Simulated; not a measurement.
# How long does r²SCAN0 take for C2H7AlOS?

C2H7AlOS has 12 atoms, and is taken here with a charge of −1 and with spin multiplicity 2. A run at the r²SCAN0-D4/cc-pVTZ level (256 basis functions) finished in 87 s, on 2 threads of an AMD EPYC 7R13 (Zen 3). Every run below took under five minutes.

Neighbour distances include: Al–S 2.20 Å, Al–O 1.69 Å, Al–C 1.95 Å, C–C 1.53 Å. Single points, computed with an electronic-structure code. Settings: unrestricted. Each run used 2 threads of an AMD EPYC 7R13 (Zen 3).

| Method | Basis | Energy (hartree) | Wall time | Notes |
| --- | --- | --- | --- | --- |
| PBEsol | ANO-RCC-VTZP (256 functions) | −795.84897 | 24 s |  |
| r²SCAN0-D4 | cc-pVTZ (256 functions) | −797.68875 | 87 s | scalar-relativistic |

No ratio is drawn from the two times, since the runs differ in settings.

The r²SCAN0-D4/cc-pVTZ run was launched with `dft run in.yaml --threads 2 --pin off --events-out ev --progress --plain --max-ram 22528MiB --backend cpu`.

Times are wall-clock times, each measured once on a host shared with other jobs, which makes it rough. The program was a development build of December 2026, and later builds may differ in speed. Unless noted, its times include a search for a lower state from other starts. Results belong to these settings; their convergence is not shown here.
